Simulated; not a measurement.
# K2Br2: results and run times by method

K2Br2 has 4 atoms, and is taken here with a charge of +1 and with spin multiplicity 2. A run at the PBE0-D4/def2-TZVP level (162 basis functions) took 13 s, on 4 threads of an Arm Neoverse V1, building on an earlier run. Every run below took under a minute.

Neighbour distances: K–Br 3.05 Å, K–K 4.06 Å. Single points, run with an electronic-structure code. Settings: def2-TZVP (162 functions); unrestricted; no search from other starts; started from an earlier run. Each one ran with 4 threads of an Arm Neoverse V1.
- PBE-D4: 11 s; energy −6346.88372 hartree
- r²SCAN-D4: 27 s; energy −6347.99251 hartree
- PBE0-D4: 13 s; energy −6347.14946 hartree

No ratio to PBE-D4 is drawn for r²SCAN-D4 or PBE0-D4, because of a start from an earlier run.

The PBE0-D4 run was launched with `dft run in.yaml --threads 4 --pin off --events-out ev --progress --plain --max-ram 3916MiB`.

Each time is the wall time of a single run on a host shared with other jobs, which makes it rough. The program was a development build of December 2026, and later builds may differ in speed. The results hold for the settings shown, and need not be converged.
